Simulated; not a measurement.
# How long does r²SCAN take for CH4CaFN?

CH4CaFN has 8 atoms, and is taken here as neutral and with spin multiplicity 1. A run at the r²SCAN-D4/def2-SVP level (86 basis functions) needed 1.8 s, on 2 threads of an Arm Neoverse V1. Every run below took under ten seconds.

Neighbour distances include: Ca–F 1.88 Å, Ca–N 2.79 Å, Ca–C 2.50 Å, C–N 1.15 Å. No bond of normal length joins CH2CaFN, H and H, which come within 0.82 Å. Single points, computed with an electronic-structure code. Each one ran with 2 threads of an Arm Neoverse V1.

| Method | Basis | Energy (hartree) | Wall time | Notes |
| --- | --- | --- | --- | --- |
| r²SCAN-D4 | def2-SVP (86 functions) | −872.26119 | 1.8 s | no search from other starts |
| HF | STO-3G (32 functions) | −861.16372 | 0.16 s |  |

No cost ratio is given, since the runs differ in settings.

The r²SCAN-D4/def2-SVP run was launched with `dft run input.yaml --threads 2 --pin off --max-ram 4350MiB --events-out events.jsonl --progress --plain --runs-dir runs`.

Times are wall-clock times, each measured once on a host shared with other jobs, which makes it rough. The times of the program are those of a development build of December 2026. Unless noted, its times include a search for a lower state from other starts. The results hold for the settings shown, and need not be converged.
